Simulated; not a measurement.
CH6GeOSn: results and run times by method

CH6GeOSn has 10 atoms, and is taken here with a charge of +1 and with spin multiplicity 2. A run at the revPBE0/def2-mTZVPP level (145 basis functions) finished in 15 s, on 4 threads of an Arm Neoverse V2.

Neighbour distances include: Sn–Ge 2.58 Å, Ge–O 1.85 Å, Ge–C 1.91 Å, C–O 1.41 Å. Single points with forces, run with an electronic-structure code. Settings: unrestricted; core potential. Hardware for each run: 4 threads of an Arm Neoverse V2.

Method   Basis                        Energy (hartree)  Wall time  Notes
SVWN5    def2-SVP (116 functions)     −2420.27968       2.7 s      scalar-relativistic
revPBE0  def2-mTZVPP (145 functions)  −2407.74073       15 s

No ratio is drawn from the two times, since the runs differ in settings.

The revPBE0/def2-mTZVPP run was launched with:
    dft run in.yaml --threads 4 --pin off --events-out ev --progress --plain --max-ram 10444MiB

Each time is the wall time of a single run on a shared host, where other jobs can slow it. The program was a development build of December 2026, and later builds may differ in speed. Unless noted, its times include a search for a lower state from other starts. Results belong to these settings; their convergence is not shown here.
